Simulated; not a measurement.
# ZrSn2O4 at 2 levels of theory: results, times and hardware

The system is a crystal of composition ZrSn2O4. A relaxation of cell and atoms at the r²SCAN+rVV10 level (7 atoms, 8×8×8 k mesh) finished in 85 s, on 4 threads of an Arm Neoverse V2. Every run below took under five minutes.

Starting cell: 7 atoms, space group R-3m, edges of 14.147 Å, angles of 13.3°, 18.69 Å³ per atom. Relaxation of cell and atoms, run with an electronic-structure code. Further output: fields on a grid. Settings: plane waves to 500 eV with PAW; an 8×8×8 k mesh; no spin polarisation. r²SCAN+rVV10 took 85 s on 4 threads of an Arm Neoverse V2. Result: relaxed volume 17.83 Å³/atom, gap 1.27 eV.

Starting cell: 7 atoms, space group R-3m, edges of 11.166 Å, angles of 17.2°, 15.14 Å³ per atom. Relaxation of cell and atoms, computed with an electronic-structure code. Further output: fields on a grid. Settings: plane waves to 420 eV with PAW; an 8×8×8 k mesh; no spin polarisation. PBEsol took 2.5 min on 4 threads of an Arm Neoverse V2. Result: relaxed volume 18.69 Å³/atom, gap 1.13 eV.

The r²SCAN+rVV10 run was launched with `dft run input.yaml --threads 4 --pin off --max-ram 4608MiB --backend cpu --events-out ev --progress --plain --runs-dir out`.

Each time is the wall time of a single run on a shared host, where other jobs can slow it. The program was a development build of December 2026, and later builds may differ in speed. Gaps are read on the k mesh, which can miss the band edges. The results hold for the settings shown, and need not be converged.
